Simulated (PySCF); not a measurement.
# EuH4S4: results and run times by method

EuH4S4 has 9 atoms, and is taken here with a charge of −1 and with spin multiplicity 1. A run at the TPSSh level (125 basis functions) finished in 13 s in PySCF, on 2 threads of an Arm Neoverse V1, building on an earlier run. Every run below took under a minute.

Neighbour distances: Eu–S 2.69 Å, S–H 1.36 Å. Single points with forces, computed with PySCF 2.14.0. Settings: Eu lcecp-1-SVP with ECP52, S def2-SVP, H def2-SVP (125 functions); density fitting; 6 f electrons in the core, outside the multiplicity; started from an earlier run. Each run used 2 threads of an Arm Neoverse V1.

| Method | Energy (hartree) | HOMO–LUMO gap (eV) | Wall time |
| --- | --- | --- | --- |
| revPBE | −1630.02893 | 4.18 | 11 s |
| TPSSh | −1630.36445 | 5.17 | 13 s |

No cost ratio is given, because of a start from an earlier run.

The TPSSh run was launched with `OMP_NUM_THREADS=2 python run.py`.

Times are wall-clock times, each measured once on a shared host, where other jobs can slow it. Results belong to these settings; their convergence is not shown here.
